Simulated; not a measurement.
C2H11FGeSi2: results and run times by method

C2H11FGeSi2 (SMILES CC[SiH](F)[SiH2][GeH3]) has 17 atoms, and is taken here as neutral and with spin multiplicity 1. A run at the CCSD(T)/def2-SVP level (165 basis functions) needed 59 s, on 4 threads of an Arm Neoverse V1. Every run below took under a minute.

Neighbour distances include: Ge–Si 2.38 Å, Si–Si 2.35 Å, Si–F 1.64 Å, Si–C 1.87 Å. Single points, run with an electronic-structure code. Hardware for each run: 4 threads of an Arm Neoverse V1.

Method   Basis                       Energy (hartree)  Correlation energy (hartree)  Wall time  Notes
MP2      def2-TZVPP (379 functions)  −2836.09383       −1.11728                      14 s       22 frozen orbitals
CCSD(T)  def2-SVP (165 functions)    −2835.30075       −1.01072                      59 s       22 frozen orbitals

No ratio is drawn from the two times, since the runs differ in settings.

Another geometry was used too. Neighbour distances include: Ge–Si 2.35 Å, Si–Si 2.32 Å, Si–F 1.62 Å, Si–C 1.90 Å. Single point, run with an electronic-structure code. Settings: def2-SVP (165 functions); no search from other starts. r²SCAN-D4 took 2.8 s on 4 threads of an Arm Neoverse V1. Result: energy −2837.98509 hartree.

The CCSD(T)/def2-SVP run was launched with:
    dft run input.yaml --threads 4 --pin off --max-ram 7830MiB --events-out events.jsonl --progress --plain --runs-dir runs

Times are wall-clock times, each measured once on a shared host, where other jobs can slow it. The times of the program are those of a development build of December 2026. Unless noted, its times include a search for a lower state from other starts. The results hold for the settings shown, and need not be converged.
